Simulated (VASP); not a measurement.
# What LDA and r²SCAN cost for SiCP2

The system is a periodic cell of composition SiCP2. A run at the r²SCAN level (8 atoms, 4×4×4 shifted k mesh) took 16 min in VASP, with 1 MPI rank on an Intel Xeon (Emerald Rapids).

Cell: 8 atoms, space group P1, edges of 5.643, 5.627 and 6.469 Å, angles of 63.4°, 62.6° and 88.6°, 19.83 Å³ per atom. Single points with forces and stress, run with VASP 6.6.1. Settings: a 4×4×4 shifted k mesh.

| Method | Basis | Gap (eV) | Pressure (GPa) | Largest force (eV/Å) | Wall time | Hardware | Notes |
| --- | --- | --- | --- | --- | --- | --- | --- |
| LDA | PAW (C, P, Si), 600 eV | none | −12.7 | 5.212 | 2.7 min | 1 MPI rank, Intel Xeon | no spin polarisation |
| r²SCAN | PAW (C, P, Si), 660 eV | none | −10.9 | 5.152 | 16 min | 1 MPI rank, Intel Xeon (Emerald Rapids) | spin-polarised; also populations and fields on a grid |

No ratio is drawn from the two times, since the runs differ in hardware and settings. The forces show that the atoms are well away from equilibrium. The time of r²SCAN includes a first step with PBE, which took 4.8 min.

Each step of the r²SCAN run was launched with `mpirun -np 1 vasp_std > vasp.out`.

Each time is the wall time of a single run on a shared host, where other jobs can slow it. Results belong to these settings; their convergence is not shown here.
